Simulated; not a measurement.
# What MP2 and CCSD(T) cost for C5H11B

C5H11B has 17 atoms, and is taken here as neutral and with spin multiplicity 1. A run at the CCSD(T)/def2-SVP level (139 basis functions) took 40 s, on 2 threads of an Intel Xeon Platinum 8259CL (Cascade Lake). Every run below took under a minute.

Neighbour distances: C–C 1.41 to 1.53 Å, B–C 1.70 to 1.89 Å, C–H 1.10 to 1.11 Å, B–H 1.21 Å. Single points, computed with an electronic-structure code. Hardware for each run: 2 threads of an Intel Xeon Platinum 8259CL (Cascade Lake).

| Method | Basis | Energy (hartree) | Correlation energy (hartree) | Wall time | Notes |
| --- | --- | --- | --- | --- | --- |
| MP2 | def2-TZVPP (340 functions) | −221.42641 | −0.98096 | 20 s | 6 frozen orbitals |
| CCSD(T) | def2-SVP (139 functions) | −221.12026 | −0.91035 | 40 s | 6 frozen orbitals |

No cost ratio is given, since the runs differ in settings.

The CCSD(T)/def2-SVP run was launched with `dft run input.yaml --threads 2 --pin off --max-ram 5220MiB --events-out events.jsonl --progress --plain --runs-dir runs`.

Times are wall-clock times, each measured once on a shared host, where other jobs can slow it. The times of the program are those of a development build of December 2026. Unless noted, its times include a search for a lower state from other starts. Results belong to these settings; their convergence is not shown here.
